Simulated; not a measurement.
# How long does CCSD(T) take for C3H10SSi3?

C3H10SSi3 has 17 atoms, and is taken here as neutral and with spin multiplicity 1. A run at the CCSD(T)/def2-SVP level (164 basis functions) finished in 26 s, on 4 threads of an AMD EPYC 7R43 (Zen 3). Every run below took under a minute.

Neighbour distances include: Si–S 2.16 to 2.17 Å, Si–C 1.87 to 2.33 Å, C–C 1.35 to 1.53 Å, Si–H 1.49 Å. Single points, run with an electronic-structure code. Each run used 4 threads of an AMD EPYC 7R43 (Zen 3).

| Method | Basis | Energy (hartree) | Correlation energy (hartree) | Wall time | Notes |
| --- | --- | --- | --- | --- | --- |
| MP2 | def2-TZVPP (401 functions) | −1384.88859 | −1.03124 | 11 s | 23 frozen orbitals |
| CCSD(T) | def2-SVP (164 functions) | −1384.22748 | −0.94698 | 26 s | 23 frozen orbitals |

No cost ratio is given, since the runs differ in settings.

The CCSD(T)/def2-SVP run was launched with `dft run input.yaml --threads 4 --pin off --max-ram 7830MiB --events-out events.jsonl --progress --plain --runs-dir runs`.

Times are wall-clock times, each measured once on a host shared with other jobs, which makes it rough. The times of the program are those of a development build of December 2026. Unless noted, its times include a search for a lower state from other starts. Results belong to these settings; their convergence is not shown here.
